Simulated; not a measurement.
# What PBE and PBE-QIDH cost for Ga2PBr3

Ga2PBr3 has 6 atoms, and is taken here with a charge of −1 and with spin multiplicity 2. A run at the PBE-QIDH/def2-SVP level (178 basis functions) needed 37 s, on 4 threads of an Arm Neoverse V2, building on an earlier run.

Neighbour distances: Ga–Br 2.27 to 2.54 Å, Ga–Ga 2.84 Å, Ga–P 2.21 Å. Single points, run with an electronic-structure code. Settings: def2-SVP (178 functions); unrestricted; no search from other starts. Each run used 4 threads of an Arm Neoverse V2.

| Method | Energy (hartree) | Wall time | Notes |
| --- | --- | --- | --- |
| PBE-D4 | −11910.34851 | 7.5 s | started from an earlier run |
| PBE0-D4 | −11910.71697 | 22 s |  |
| PBE-QIDH | −11908.93456 | 37 s | 50 frozen orbitals; started from an earlier run |

No ratio to PBE-D4 is drawn for PBE0-D4 or PBE-QIDH, because of different settings or a start from an earlier run. The highest filled level lies above zero in at least one run, where the extra charge is then held only by the finite basis.

The PBE-QIDH run was launched with `dft run in.yaml --threads 4 --pin off --events-out ev --progress --plain --max-ram 4787MiB`.

Times are wall-clock times, each measured once on a shared host, where other jobs can slow it. The program was a development build of December 2026, and later builds may differ in speed. Results belong to these settings; their convergence is not shown here.
